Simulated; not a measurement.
# How long does CCSD(T) take for C6H8O2?

C6H8O2 (SMILES OCC1C=CC=C1O) has 16 atoms, and is taken here as neutral and with spin multiplicity 1. A run at the CCSD(T)/def2-SVP level (152 basis functions) took 1.7 min, on 2 threads of an Arm Neoverse V2. Every run below took under five minutes.

Neighbour distances: C–O 1.34 to 1.43 Å, C–C 1.35 to 1.53 Å, O–H 0.97 to 0.98 Å, C–H 1.09 to 1.11 Å. Single points, run with an electronic-structure code. Hardware for each run: 2 threads of an Arm Neoverse V2.

| Method | Basis | Energy (hartree) | Correlation energy (hartree) | Wall time | Notes |
| --- | --- | --- | --- | --- | --- |
| MP2 | def2-TZVPP (360 functions) | −383.14083 | −1.44832 | 23 s | 8 frozen orbitals |
| CCSD(T) | def2-SVP (152 functions) | −382.52556 | −1.26997 | 1.7 min | 8 frozen orbitals |

No cost ratio is given, since the runs differ in settings.

Another geometry was used too. Neighbour distances: C–O 1.35 to 1.40 Å, C–C 1.34 to 1.54 Å, O–H 0.96 Å, C–H 1.07 to 1.10 Å. Single point, computed with an electronic-structure code. Settings: def2-SVP (152 functions); no search from other starts. r²SCAN-D4 took 4.2 s on 2 threads of an Arm Neoverse V2. Result: energy −383.35346 hartree, HOMO–LUMO gap 3.69 eV.

The CCSD(T)/def2-SVP run was launched with `dft run input.yaml --threads 2 --pin off --max-ram 5220MiB --events-out events.jsonl --progress --plain --runs-dir runs`.

Times are wall-clock times, each measured once on a shared host, where other jobs can slow it. The times of the program are those of a development build of December 2026. Unless noted, its times include a search for a lower state from other starts. The results hold for the settings shown, and need not be converged.
